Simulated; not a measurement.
# The cost of calculations on Mn3FeSi4

The system is a crystal of composition Mn3FeSi4. A relaxation of cell and atoms at the r²SCAN level (8 atoms, 4×4×4 k mesh) finished in 1.9 min, on 4 threads of an Intel Xeon at 2.7 GHz. Every run below took under five minutes.

Starting cell: 8 atoms, space group R3, edges of 4.464 Å, angles of 90°, 11.12 Å³ per atom. Relaxations of cell and atoms, run with an electronic-structure code. Each one ran with 4 threads of an Intel Xeon at 2.7 GHz.
- PBE (plane waves to 420 eV with PAW; 8×8×8 mesh; no spin polarisation): 87 s; relaxed volume 11.28 Å³/atom, no gap
- PBEsol (plane waves to 420 eV with PAW; 8×8×8 mesh; spin-polarised; also populations and fields on a grid): 3.2 min; relaxed volume 11.02 Å³/atom, no gap, net moment 2.69 μB
- r²SCAN (plane waves to 500 eV with PAW; 4×4×4 mesh; spin-polarised; also populations): 1.9 min; relaxed volume 11.61 Å³/atom, no gap, net moment 7.26 μB

No ratio to PBE is drawn for r²SCAN, since the runs differ in settings.

The r²SCAN run was launched with `dft run input.yaml --threads 4 --pin off --max-ram 10240MiB --backend cpu --events-out ev --progress --plain --runs-dir out`.

Each time is the wall time of a single run on a host shared with other jobs, which makes it rough. The times of the program are those of a development build of December 2026. With spin, its times can include a search for a lower state. Some runs may not have reached the lowest state. Results belong to these settings; their convergence is not shown here.
